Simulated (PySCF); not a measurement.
# What PBE0 and B3LYP cost for C4H5F6P

C4H5F6P (SMILES CCP(C(F)(F)F)C(F)(F)F) has 16 atoms, and is taken here as neutral and with spin multiplicity 1. An NMR calculation at the B3LYP/pcSseg-2 level (473 basis functions) finished in 2.8 min in PySCF, on 1 thread of an Arm Neoverse V1. Every run below took under five minutes.

Neighbour distances: C–P 1.85 to 1.89 Å, C–F 1.33 to 1.34 Å, C–C 1.52 Å, C–H 1.10 Å. NMR calculations, run with PySCF 2.14.0 (with in-house routines). Settings: density fitting. Hardware for each run: 1 thread of an Arm Neoverse V1.

| Method | Basis | Mean C shielding (ppm) | Mean H shielding (ppm) | HOMO–LUMO gap (eV) | Wall time | Notes |
| --- | --- | --- | --- | --- | --- | --- |
| B3LYP | pcSseg-2 (473 functions) | 100.7 | 29.80 | 7.45 | 2.8 min |  |
| PBE0 | pcSseg-1 (219 functions) | 110.1 | 29.59 | 8.06 | 36 s | continuum solvent, cyclohexane |

No ratio is drawn from the two times, since the runs differ in settings.

Times are wall-clock times, each measured once on a host shared with other jobs, which makes it rough. Results belong to these settings; their convergence is not shown here.
